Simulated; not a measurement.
# The cost of calculations on CH11N2Si3

CH11N2Si3 has 17 atoms, and is taken here as neutral and with spin multiplicity 2. A run at the CCSD(T)/def2-TZVPP level (373 basis functions) needed 70 s, on one NVIDIA H100 GPU and 4 threads of an AMD EPYC 7R13 (Zen 3). Every run below took under five minutes.

Neighbour distances include: Si–N 1.73 Å, Si–C 1.88 Å, Si–H 1.48 to 1.49 Å, N–H 1.01 Å. The geometry need not be a minimum. Single points, run with an electronic-structure code. Settings: unrestricted. Each run used one NVIDIA H100 GPU and 4 threads of an AMD EPYC 7R13 (Zen 3).

| Method | Basis | Energy (hartree) | Correlation energy (hartree) | Wall time | Notes |
| --- | --- | --- | --- | --- | --- |
| BLYP-D4 | def2-TZVPP (373 functions) | −1022.81296 | – | 2.8 s |  |
| PBE-D4 | def2-TZVPP (373 functions) | −1022.21903 | – | 2.3 s |  |
| B97M-V | def2-TZVPP (373 functions) | −1022.62339 | – | 3.3 s |  |
| r²SCAN-D4 | def2-TZVPP (373 functions) | −1022.70193 | – | 3.4 s |  |
| B3LYP-D4 | def2-TZVPP (373 functions) | −1022.96330 | – | 2.6 s |  |
| PBE0-D4 | def2-TZVPP (373 functions) | −1022.32632 | – | 3.0 s |  |
| ωB97M-V | def2-TZVPP (373 functions) | −1022.71782 | – | 7.5 s |  |
| PBE-QIDH | def2-TZVPP (373 functions) | −1022.04129 | – | 7.0 s | 18 frozen orbitals |
| MP2 | def2-QZVPP (711 functions) | −1021.20944 | −1.02333 | 8.1 s | 18 frozen orbitals |
| RPA@PBE | def2-TZVPP (373 functions) | −1021.74531 | −1.67999 | 8.5 s | 18 frozen orbitals |
| CCSD(T) | def2-TZVPP (373 functions) | −1021.21853 | −1.06798 | 70 s | 18 frozen orbitals |

No ratio to PBE-D4/def2-TZVPP is drawn for the higher levels, because of different settings or searches for a lower state.

The CCSD(T)/def2-TZVPP run was launched with `dft run in.yaml --threads 4 --pin off --events-out ev --progress --plain --max-ram 46080MiB --backend cuda --devices 0, --max-vram 37GiB`.

Each time is the wall time of a single run on a shared host, where other jobs can slow it. Other jobs may have used the GPU too. The program was a development build of December 2026, and later builds may differ in speed. Unless noted, its times include a search for a lower state from other starts. Results belong to these settings; their convergence is not shown here.
